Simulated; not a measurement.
# InSiNH5Cl at 2 levels of theory: results, times and hardware

InSiNH5Cl has 9 atoms, and is taken here as neutral and with spin multiplicity 1. A run at the r²SCAN-D4/def2-SVP level (101 basis functions) needed 2.3 s, on 2 threads of an Intel Xeon Platinum 8259CL (Cascade Lake). Every run below took under ten seconds.

Neighbour distances include: In–Cl 2.73 Å, In–N 2.33 Å, Si–Cl 2.14 Å, Si–N 1.67 Å. No bond of normal length joins InSiNH3Cl, H and H, which come within 0.80 Å. Single points, run with an electronic-structure code. Each run used 2 threads of an Intel Xeon Platinum 8259CL (Cascade Lake).
- r²SCAN-D4 (def2-SVP, 101 functions; no search from other starts; core potential): 2.3 s; energy −997.34720 hartree, HOMO–LUMO gap 3.90 eV
- HF (STO-3G, 55 functions): 0.91 s; energy −6479.70112 hartree

No cost ratio is given, since the runs differ in settings.

The r²SCAN-D4/def2-SVP run was launched with `dft run input.yaml --threads 2 --pin off --max-ram 4350MiB --events-out events.jsonl --progress --plain --runs-dir runs`.

Times are wall-clock times, each measured once on a host shared with other jobs, which makes it rough. The times of the program are those of a development build of December 2026. Unless noted, its times include a search for a lower state from other starts. The results hold for the settings shown, and need not be converged.
